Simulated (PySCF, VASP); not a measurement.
# Timings for CH3F: G₀W₀@PBE0 and more

The system is CH3F in a periodic box. A run at the G₀W₀@PBE0 level (5 atoms, 1×1×1 k mesh) took 7.1 s in PySCF, on 2 threads of an Intel Xeon at 2.7 GHz, building on an earlier run.

Cell: 5 atoms, edges of 12.000, 11.000 and 11.000 Å, angles of 90°. Single points, run with PySCF 2.14.0. Settings: Gaussian basis cc-pvdz (all-electron); a 1×1×1 k mesh; no spin polarisation; integrals read from an earlier run. Each run used 2 threads of an Intel Xeon at 2.7 GHz.

| Method | Gap (eV) | Correlation energy (eV/atom) | Wall time | Notes |
| --- | --- | --- | --- | --- |
| RPA@PBE | – | −2.870 | 8.8 s | 2 frozen bands; time includes a second solve with a finite-size correction |
| G₀W₀@PBE0 | 16.78 | – | 7.1 s | 2 frozen bands |

No cost ratio is given, because of a start from an earlier run. The 16.78 eV of G₀W₀@PBE0 is a quasiparticle gap; its starting point has 11.74 eV.

The starting cell is the same as above. Relaxation of the atoms, computed with VASP 6.6.1. Settings: plane waves to 900 eV with PAW (C_h, F_h, H_h); a 1×1×1 k mesh; no spin polarisation. r²SCAN result: gap 8.35 eV.

The G₀W₀@PBE0 run was launched with `OMP_NUM_THREADS=2 python -u run.py > log`.

Each time is the wall time of a single run on a shared host, where other jobs can slow it. Gaps lie between the cell's highest filled and lowest empty level on the k mesh. The results hold for the settings shown, and need not be converged.
